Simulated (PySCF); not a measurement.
# CeNO2: results and run times by method

CeNO2 has 4 atoms, and is taken here with a charge of +2 and with spin multiplicity 1. A run at the B3LYP level (75 basis functions) needed 2.6 s in PySCF, on 2 threads of an Arm Neoverse V2, building on an earlier run. Every run below took under ten seconds.

Neighbour distances: Ce–O 2.31 Å, Ce–N 2.79 Å, N–O 1.28 Å. Single points with forces, computed with PySCF 2.14.0. Settings: Ce lcecp-1-SVP with ECP47, O def2-SVP, N def2-SVP (75 functions); density fitting; one f electron in the core, outside the multiplicity; started from an earlier run. Each run used 2 threads of an Arm Neoverse V2.

| Method | Energy (hartree) | HOMO–LUMO gap (eV) | Wall time |
| --- | --- | --- | --- |
| revPBE | −236.53606 | 2.07 | 3.0 s |
| TPSS | −236.58396 | 2.28 | 4.1 s |
| HF | −235.11733 | 11.87 | 1.4 s |
| B3LYP | −236.53845 | 3.95 | 2.6 s |

No ratio to revPBE is drawn for TPSS or B3LYP, because of a start from an earlier run.

The B3LYP run was launched with `OMP_NUM_THREADS=2 python run.py`.

Each time is the wall time of a single run on a host shared with other jobs, which makes it rough. The results hold for the settings shown, and need not be converged.
